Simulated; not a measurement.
# CH5BClNSi: results and run times by method

CH5BClNSi has 10 atoms, and is taken here as neutral and with spin multiplicity 1. A run at the CCSD(T)/def2-TZVPP level (247 basis functions) took 65 s, on 8 threads of an Arm Neoverse V1.

Neighbour distances include: Si–Cl 2.06 Å, B–Si 1.97 Å, C–N 1.40 Å, B–N 1.24 Å. The geometry need not be a minimum. Single points, run with an electronic-structure code. Hardware for each run: 8 threads of an Arm Neoverse V1.

| Method | Basis | Energy (hartree) | Correlation energy (hartree) | HOMO–LUMO gap (eV) | Wall time | Notes |
| --- | --- | --- | --- | --- | --- | --- |
| LDA | def2-TZVPP (247 functions) | −866.77014 | – | – | 0.80 s |  |
| PBE-D4 | def2-TZVPP (247 functions) | −870.03778 | – | – | 1.2 s |  |
| B97M-V | def2-TZVPP (247 functions) | −870.34205 | – | – | 4.8 s |  |
| r²SCAN-D4 | def2-TZVPP (247 functions) | −870.40364 | – | – | 2.5 s |  |
| B3LYP-D4 | def2-TZVPP (247 functions) | −870.59155 | – | – | 1.6 s |  |
| PBE0-D4 | def2-TZVPP (247 functions) | −870.11507 | – | 7.06 | 1.8 s |  |
| ωB97M-V | def2-TZVPP (247 functions) | −870.43304 | – | – | 4.6 s |  |
| B2PLYP | def2-TZVPP (247 functions) | −870.17909 | – | – | 3.0 s | 13 frozen orbitals |
| MP2 | def2-QZVPP (461 functions) | −869.33521 | −0.83595 | – | 11 s | 13 frozen orbitals |
| RPA@PBE | def2-TZVPP (247 functions) | −869.71984 | −1.30436 | – | 3.0 s | 13 frozen orbitals |
| CCSD(T) | def2-TZVPP (247 functions) | −869.33357 | −0.86133 | – | 65 s | 13 frozen orbitals |

On like hardware and at like settings, B2PLYP/def2-TZVPP took about 2.5 times as long as PBE-D4/def2-TZVPP, RPA@PBE/def2-TZVPP about 2.5 times and CCSD(T)/def2-TZVPP about 54 times. No ratio to PBE-D4/def2-TZVPP is drawn for MP2/def2-QZVPP, since the runs differ in settings.

The CCSD(T)/def2-TZVPP run was launched with `dft run in.yaml --threads 8 --pin off --events-out ev --progress --plain --max-ram 19148MiB`.

Each time is the wall time of a single run on a host shared with other jobs, which makes it rough. The program was a development build of December 2026, and later builds may differ in speed. Unless noted, its times include a search for a lower state from other starts. The results hold for the settings shown, and need not be converged.
